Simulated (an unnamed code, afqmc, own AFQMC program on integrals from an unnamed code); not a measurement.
# Timings for BP2H: PBE, CCSD(T) and more

BP2H has 4 atoms, and is taken here as neutral and with spin multiplicity 1. A run at the CCSD(T)/def2-QZVPP level (227 basis functions) finished in 2.6 min in the unnamed code, on 1 thread of an Arm Neoverse V2.

Neighbour distances: P–P 2.07 Å, B–P 1.83 Å, B–H 1.18 Å. Single points, run with the unnamed code.

| Method | Basis | Energy (hartree) | Correlation energy (hartree) | HOMO–LUMO gap (eV) | Wall time | Hardware | Notes |
| --- | --- | --- | --- | --- | --- | --- | --- |
| PBE | cc-pVDZ (55 functions) | −707.78389 | – | 2.00 | 0.84 s | 1 thread, Intel Xeon at 2.6 GHz |  |
| revPBE | cc-pVDZ (55 functions) | −708.00759 | – | – | 0.84 s | 1 thread, Intel Xeon at 2.6 GHz |  |
| r²SCAN | cc-pVDZ (55 functions) | −708.06897 | – | – | 1.7 s | 1 thread, Intel Xeon at 2.6 GHz |  |
| HF | cc-pVDZ (55 functions) | −706.72599 | – | – | 1.4 s | 1 thread, Intel Xeon at 2.6 GHz | unrestricted |
| B3LYP | cc-pVDZ (55 functions) | −708.17296 | – | – | 1.2 s | 1 thread, Intel Xeon at 2.6 GHz |  |
| HSE06 | cc-pVDZ (55 functions) | −707.83094 | – | – | 1.3 s | 1 thread, Intel Xeon at 2.6 GHz |  |
| PBE0 | cc-pVDZ (55 functions) | −707.84636 | – | 3.91 | 1.1 s | 1 thread, Intel Xeon at 2.6 GHz |  |
| B2PLYP | cc-pVDZ (55 functions) | −707.84517 | – | – | 1.7 s | 1 thread, Intel Xeon at 2.6 GHz | 11 frozen orbitals |
| MP2 | cc-pVDZ (55 functions) | −707.04538 | −0.31939 | – | 0.66 s | 1 thread, Intel Xeon at 2.6 GHz | no frozen orbitals |
| RPA@PBE | cc-pVDZ (55 functions) | −707.21441 | −0.50940 | – | 1.2 s | 1 thread, Intel Xeon at 2.6 GHz | 11 frozen orbitals |
| CCSD(T) | cc-pVDZ (55 functions) | −707.07376 | −0.34777 | – | 0.97 s | 1 thread, Intel Xeon at 2.6 GHz | 11 frozen orbitals |
| CCSD(T) | def2-QZVPP (227 functions) | −707.22168 | −0.45249 | – | 2.6 min | 1 thread, Arm Neoverse V2 | 11 frozen orbitals |
| BCCD(T) | cc-pVDZ (55 functions) | −707.07387 | −0.34788 | – | 1.1 s | 1 thread, Intel Xeon at 2.6 GHz | 11 frozen orbitals |
| CCSDT(Q) | cc-pVDZ (55 functions) | −707.07604 | −0.35005 | – | 19 s | 1 thread, Intel Xeon at 2.6 GHz | 11 frozen orbitals |

With matching settings and hardware, RPA@PBE/cc-pVDZ took about 0.73 times as long as r²SCAN/cc-pVDZ, BCCD(T)/cc-pVDZ about 0.68 times and CCSDT(Q)/cc-pVDZ about 11 times. A ratio under one can come from fewer iterations or a quieter host. No ratio to r²SCAN/cc-pVDZ is drawn for MP2/cc-pVDZ, CCSD(T)/cc-pVDZ or CCSD(T)/def2-QZVPP, because of different hardware or settings or a very short run. CCSDT(Q)/cc-pVDZ lies 2.28 millihartree below CCSD(T)/cc-pVDZ.

The geometry is the same as above. Single point, run with afqmc (an in-house AFQMC program). Settings: cc-pVDZ (55 functions); 14 correlated electrons; integrals made beforehand. AFQMC/HF (phaseless, with the HF trial state; statistical error 3.41 millihartree) result: energy −707.07598 hartree.

Another geometry was used too. Neighbour distances: P–P 2.12 Å, B–P 1.81 to 1.83 Å, B–H 1.18 Å. The geometry need not be a minimum. Single points, computed with the unnamed code. Hardware for each run: 1 thread of an Intel Xeon at 2.6 GHz.

| Method | Basis | Energy (hartree) | HOMO–LUMO gap (eV) | Wall time | Notes |
| --- | --- | --- | --- | --- | --- |
| PBE | cc-pVDZ (55 functions) | −707.78383 | 1.98 | 0.87 s |  |
| MRCISD+Q(4,5) | 6-31G (37 functions) | −706.78536 | – | 2.2 s | frozen core |

No cost ratio is given, since the runs differ in settings.

The CCSD(T)/def2-QZVPP run was launched with `dft run in.yaml --threads 1 --pin off --events-out ev --progress --plain --max-ram 1843MiB`.

Each time is the wall time of a single run on a host shared with other jobs, which makes it rough. The unnamed code was a development build of December 2026, and later builds may differ in speed. Unless noted, its times include a search for a lower state from other starts. Results belong to these settings; their convergence is not shown here.
